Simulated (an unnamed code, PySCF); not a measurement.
# What r²SCAN and CCSD(T) cost for C5H7FOSi

C5H7FOSi (SMILES Fc1ccc(C[SiH3])o1) has 15 atoms, and is taken here as neutral and with spin multiplicity 1. A run at the CCSD(T)/def2-SVP level (151 basis functions) finished in 48 s in the unnamed code, on 4 threads of an Arm Neoverse V1.

Neighbour distances include: Si–C 1.91 Å, C–F 1.31 Å, C–O 1.34 to 1.38 Å, C–C 1.36 to 1.48 Å. Single points, run with the unnamed code. Hardware for each run: 4 threads of an Arm Neoverse V1.

| Method | Basis | Energy (hartree) | Correlation energy (hartree) | Wall time | Notes |
| --- | --- | --- | --- | --- | --- |
| MP2 | def2-TZVPP (357 functions) | −658.16909 | −1.40160 | 14 s | 12 frozen orbitals |
| CCSD(T) | def2-SVP (151 functions) | −657.45732 | −1.21929 | 48 s | 12 frozen orbitals |

No cost ratio is given, since the runs differ in settings.

Another geometry was used too. Neighbour distances include: Si–C 1.92 Å, C–F 1.33 Å, C–O 1.34 to 1.36 Å, C–C 1.35 to 1.48 Å. TDDFT calculation with polarisability, computed with PySCF 2.14.0 (with in-house routines). Settings: def2-SVPD (226 functions); density fitting; PBE0 (6 singlets and 2 triplets). Result: lowest singlet excitation 5.52 eV, HOMO–LUMO gap 6.40 eV.

Neighbour distances include: Si–C 1.92 Å, C–F 1.33 Å, C–O 1.34 to 1.36 Å, C–C 1.35 to 1.48 Å. Single point, computed with the unnamed code. Settings: def2-SVP (151 functions); no search from other starts. r²SCAN-D4 took 2.4 s on 4 threads of an Arm Neoverse V1. Result: energy −658.68305 hartree.

The CCSD(T)/def2-SVP run was launched with `dft run input.yaml --threads 4 --pin off --max-ram 7830MiB --events-out events.jsonl --progress --plain --runs-dir runs`.

Times are wall-clock times, each measured once on a shared host, where other jobs can slow it. The unnamed code was a development build of December 2026, and later builds may differ in speed. Unless noted, its times include a search for a lower state from other starts. The results hold for the settings shown, and need not be converged.
